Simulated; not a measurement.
# How long does HSE06 take for Cs7CoSn8I24?

The system is a supercell of composition Cs7CoSn8I24. A run at the HSE06 level (40 atoms, 1×1×1 shifted k mesh) finished in 35 s, on one NVIDIA GB200 GPU and 8 threads of an Arm Neoverse V2. Every run below took under five minutes.

Cell: 40 atoms, edges of 12.314 Å, angles of 90°, 46.69 Å³ per atom. Single point with forces, populations and analysis of states, run with an electronic-structure code. Settings: plane waves to 420 eV with PAW; a 1×1×1 shifted k mesh; no spin polarisation; symmetry off. HSE06 took 35 s on one NVIDIA GB200 GPU and 8 threads of an Arm Neoverse V2. Result: gap 2.24 eV, largest force 0.794 eV/Å.

The forces show that the atoms are well away from equilibrium.

Starting cell: 40 atoms, edges of 12.314 Å, angles of 90°, 46.69 Å³ per atom. Its atoms' positions may differ from those above. Relaxation of the atoms, computed with an electronic-structure code. Further output: populations. Settings: plane waves to 420 eV with PAW; a 1×1×1 shifted k mesh; spin-polarised; symmetry off. PBEsol took 64 s on one NVIDIA GB200 GPU and 8 threads of an Arm Neoverse V2. Result: gap 0.52 eV, net moment 2.00 μB.

The HSE06 run was launched with `dft run in.yaml --threads 8 --pin off --max-ram 118750MiB --runs-dir r --events-out ev --progress --plain --backend cuda --devices 0, --max-vram 170GiB`.

Each time is the wall time of a single run on a shared host, where other jobs can slow it. Other jobs may have used the GPU too. The times of the program are those of a development build of December 2026. With spin, its times can include a search for a lower state. Gaps lie between the cell's highest filled and lowest empty level on the k mesh. Results belong to these settings; their convergence is not shown here.
